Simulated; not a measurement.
# BSnNH3 at 2 levels of theory: results, times and hardware

BSnNH3 (SMILES [BH2-]=[N+]=[Sn-2].[H+]) has 6 atoms, and is taken here with a charge of −1 and with spin multiplicity 1. A run at the r²SCAN-D4/def2-SVPD level (96 basis functions) took 6.6 s, on 1 thread of an AMD EPYC (Zen 3).

Neighbour distances: Sn–N 1.91 Å, B–N 1.37 Å, B–H 1.21 Å. No bond of normal length joins BSnNH2 and H, which come within 2.27 Å. Single points, run with an electronic-structure code. Hardware for each run: 1 thread of an AMD EPYC (Zen 3).

| Method | Basis | Energy (hartree) | Wall time | Notes |
| --- | --- | --- | --- | --- |
| r²SCAN-D4 | def2-SVPD (96 functions) | −295.66267 | 6.6 s | no search from other starts; core potential |
| HF | STO-3G (40 functions) | −6042.88393 | 2.1 s |  |

No cost ratio is given, since the runs differ in settings. A busy host probably lengthened the run of HF/STO-3G.

The r²SCAN-D4/def2-SVPD run was launched with `dft run input.yaml --threads 1 --pin off --max-ram 2610MiB --events-out events.jsonl --progress --plain --runs-dir runs`.

Each time is the wall time of a single run on a shared host, where other jobs can slow it. The times of the program are those of a development build of December 2026. Unless noted, its times include a search for a lower state from other starts. Results belong to these settings; their convergence is not shown here.
